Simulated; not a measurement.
# The cost of calculations on Al14NO24

The system is a supercell of composition Al14NO24 with a charge of −1 per cell. A run at the HSE06 level (39 atoms, 1×1×1 shifted k mesh) needed 11 s, on 8 threads of an Intel Xeon Platinum 8488C (Sapphire Rapids), building on an earlier run. Every run below took under a minute.

Cell: 39 atoms, edges of 5.181, 10.361 and 10.361 Å, angles of 55.3°, 8.98 Å³ per atom. Single points with forces, run with an electronic-structure code. Settings: a 1×1×1 shifted k mesh; no spin polarisation. Each run used 8 threads of an Intel Xeon Platinum 8488C (Sapphire Rapids).
- PBE (plane waves to 550 eV with PAW (an earlier set)): 1.9 s; gap 1.41 eV, largest force 0.021 eV/Å
- r²SCAN (plane waves to 500 eV with PAW (an earlier set)): 2.7 s; gap 1.67 eV, largest force 0.584 eV/Å
- HSE06 (plane waves to 420 eV with PAW (an earlier set); started from an earlier run; also populations and analysis of states): 11 s; gap 2.91 eV, largest force 1.464 eV/Å

No ratio to PBE is drawn for r²SCAN or HSE06, since the runs differ in settings.

The HSE06 run was launched with `dft run input.yaml --threads 8 --pin off --max-ram 18841MiB --backend cpu --events-out ev --progress --plain --runs-dir out`.

Times are wall-clock times, each measured once on a shared host, where other jobs can slow it. The program was a development build of December 2026, and later builds may differ in speed. Gaps lie between the cell's highest filled and lowest empty level on the k mesh. The 1×1×1 mesh is coarse, and a denser one would cost more. Results belong to these settings; their convergence is not shown here.
